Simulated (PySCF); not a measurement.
# CH8GeSi at 2 levels of theory: results, times and hardware

CH8GeSi (SMILES [CH3][GeH2][SiH3]) has 11 atoms, and is taken here as neutral and with spin multiplicity 1. An NMR calculation at the PBE0/pcSseg-1 level (122 basis functions) needed 7.1 s in PySCF, on 1 thread of an Arm Neoverse V1. Every run below took under ten seconds.

Neighbour distances include: Ge–Si 2.34 Å, Ge–C 1.97 Å, Ge–H 1.51 Å, Si–H 1.46 Å. NMR calculations, run with PySCF 2.14.0 (with in-house routines). Settings: density fitting. Each one ran with 1 thread of an Arm Neoverse V1.

| Method | Basis | Mean C shielding (ppm) | Mean H shielding (ppm) | HOMO–LUMO gap (eV) | Wall time | Notes |
| --- | --- | --- | --- | --- | --- | --- |
| LDA | 3-21G (60 functions) | 213.3 | 30.32 | 7.20 | 9.3 s | also field gradients and fields on a grid |
| PBE0 | pcSseg-1 (122 functions) | 194.4 | 29.34 | 8.68 | 7.1 s |  |

No cost ratio is given, since the runs differ in settings.

Each time is the wall time of a single run on a shared host, where other jobs can slow it. Results belong to these settings; their convergence is not shown here.
